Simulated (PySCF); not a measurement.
How long does PBE0 take for C8H14N2?

C8H14N2 (SMILES C=C(C#N)CC(CC)NC) has 24 atoms, and is taken here as neutral and with spin multiplicity 1. A run at the PBE0/6-31G* level (168 basis functions) needed 17 s in PySCF, on 1 thread of an Arm Neoverse V1. Every run below took under a minute.

Neighbour distances: C–N 1.15 to 1.46 Å, C–C 1.33 to 1.55 Å, N–H 1.01 Å, C–H 1.08 to 1.10 Å. NMR calculation, run with PySCF 2.14.0 (with in-house routines). Settings: 6-31G* (168 functions); density fitting. WP04 took 34 s on 1 thread of an Arm Neoverse V1. Result: mean C shielding 119.3 ppm, mean H shielding 30.38 ppm, HOMO–LUMO gap 4.35 eV.

The geometry is the same as above. Single point, computed with PySCF 2.14.0 (with in-house routines). Settings: 6-31G* (168 functions); density fitting. PBE0 took 17 s on 1 thread of an Arm Neoverse V1. Result: energy −422.21736 hartree, HOMO–LUMO gap 5.40 eV, dipole 4.12 D.

Times are wall-clock times, each measured once on a host shared with other jobs, which makes it rough. The results hold for the settings shown, and need not be converged.
